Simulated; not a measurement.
# The cost of calculations on CHOSi2

CHOSi2 (SMILES c1[si]2o[si-]1-2) has 5 atoms, and is taken here with a charge of −1 and with spin multiplicity 1. A run at the CCSD(T)/def2-SVPD level (99 basis functions) needed 3.6 s, on 1 thread of an Intel Xeon 6975P-C (Granite Rapids). Every run below took under ten seconds.

Neighbour distances: Si–Si 2.52 Å, Si–O 1.77 Å, Si–C 1.82 Å, C–H 1.10 Å. Single points, run with an electronic-structure code. Hardware for each run: 1 thread of an Intel Xeon 6975P-C (Granite Rapids).
- PBE0 (def2-TZVPD, 172 functions; also forces): 3.9 s; energy −692.64859 hartree, HOMO–LUMO gap 3.32 eV
- MP2 (def2-TZVPPD, 190 functions; 12 frozen orbitals): 5.7 s; energy −691.86779 hartree, correlation energy −0.61641 hartree
- CCSD(T) (def2-SVPD, 99 functions; 12 frozen orbitals): 3.6 s; energy −691.47827 hartree, correlation energy −0.56414 hartree

No ratio to PBE0/def2-TZVPD is drawn for MP2/def2-TZVPPD or CCSD(T)/def2-SVPD, since the runs differ in settings.

Another geometry was used too. Neighbour distances: Si–Si 2.62 Å, Si–O 1.75 Å, Si–C 1.83 Å, C–H 1.11 Å. Single point, run with an electronic-structure code. Settings: def2-SVPD (99 functions); no search from other starts. r²SCAN-D4 took 1.3 s on 1 thread of an Intel Xeon 6975P-C (Granite Rapids). Result: energy −692.57158 hartree, HOMO–LUMO gap 1.75 eV.

The highest filled level lies above zero in at least one run, where the extra charge is then held only by the finite basis.

The CCSD(T)/def2-SVPD run was launched with `dft run input.yaml --threads 1 --pin off --max-ram 2610MiB --events-out events.jsonl --progress --plain --runs-dir runs`.

Times are wall-clock times, each measured once on a host shared with other jobs, which makes it rough. The times of the program are those of a development build of December 2026. Unless noted, its times include a search for a lower state from other starts. Results belong to these settings; their convergence is not shown here.
